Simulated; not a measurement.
# Timings for CH6AlSi: PBE, CCSD(T) and more

CH6AlSi has 9 atoms, and is taken here with a charge of −1 and with spin multiplicity 1. A run at the CCSD(T)/def2-TZVPPD level (235 basis functions) took 61 s, on 2 threads of an Arm Neoverse V2.

Neighbour distances include: Si–C 1.84 Å, Al–C 2.08 Å, Si–H 1.49 to 1.51 Å, Al–H 1.70 Å. Single points, computed with an electronic-structure code. Settings: def2-TZVPPD (235 functions). Each run used 2 threads of an Arm Neoverse V2.
- PBE-D4: 2.5 s; energy −573.31268 hartree
- r²SCAN-D4: 5.5 s; energy −573.57534 hartree
- B3LYP-D4: 3.6 s; energy −573.72524 hartree
- PBE0-D4: 3.2 s; energy −573.37277 hartree, HOMO–LUMO gap 3.07 eV
- ωB97M-V: 12 s; energy −573.58271 hartree
- CCSD(T) (11 frozen orbitals): 61 s; energy −572.68298 hartree, correlation energy −0.47399 hartree

On like hardware and at like settings, r²SCAN-D4 took about 2.2 times as long as PBE-D4, ωB97M-V about 4.8 times and CCSD(T) about 24 times. The highest filled level lies above zero in at least one run, where the extra charge is then held only by the finite basis.

The CCSD(T) run was launched with `dft run in.yaml --threads 2 --pin off --events-out ev --progress --plain --max-ram 4352MiB`.

Times are wall-clock times, each measured once on a host shared with other jobs, which makes it rough. The times of the program are those of a development build of December 2026. Unless noted, its times include a search for a lower state from other starts. Results belong to these settings; their convergence is not shown here.
